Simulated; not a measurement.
# The cost of calculations on C3H7BO3Si

C3H7BO3Si (SMILES OB(O)C1=CO[SiH2]C1) has 15 atoms, and is taken here as neutral and with spin multiplicity 1. A run at the CCSD(T)/def2-SVP level (151 basis functions) finished in 56 s, on 2 threads of an Intel Xeon at 2.7 GHz. Every run below took under a minute.

Neighbour distances include: Si–O 1.72 Å, Si–C 1.89 Å, C–O 1.36 Å, B–O 1.37 to 1.38 Å. Single points, computed with an electronic-structure code. Each one ran with 2 threads of an Intel Xeon at 2.7 GHz.
- PBE0 (def2-SVPD, 229 functions; also forces): 11 s; energy −657.81344 hartree, HOMO–LUMO gap 6.17 eV, dipole 2.69 D
- MP2 (def2-TZVPP, 357 functions; 12 frozen orbitals): 18 s; energy −657.60008 hartree, correlation energy −1.40307 hartree
- CCSD(T) (def2-SVP, 151 functions; 12 frozen orbitals): 56 s; energy −656.86751 hartree, correlation energy −1.21137 hartree

No ratio to PBE0/def2-SVPD is drawn for MP2/def2-TZVPP or CCSD(T)/def2-SVP, since the runs differ in settings.

Another geometry was used too. Neighbour distances include: Si–O 1.65 Å, Si–C 1.91 Å, C–O 1.36 Å, B–O 1.36 Å. Single point, run with an electronic-structure code. Settings: def2-SVP (151 functions); no search from other starts. r²SCAN-D4 took 3.9 s on 2 threads of an Intel Xeon at 2.7 GHz. Result: energy −658.08854 hartree.

The CCSD(T)/def2-SVP run was launched with `dft run input.yaml --threads 2 --pin off --max-ram 5220MiB --events-out events.jsonl --progress --plain --runs-dir runs`.

Times are wall-clock times, each measured once on a shared host, where other jobs can slow it. The program was a development build of December 2026, and later builds may differ in speed. Unless noted, its times include a search for a lower state from other starts. Results belong to these settings; their convergence is not shown here.
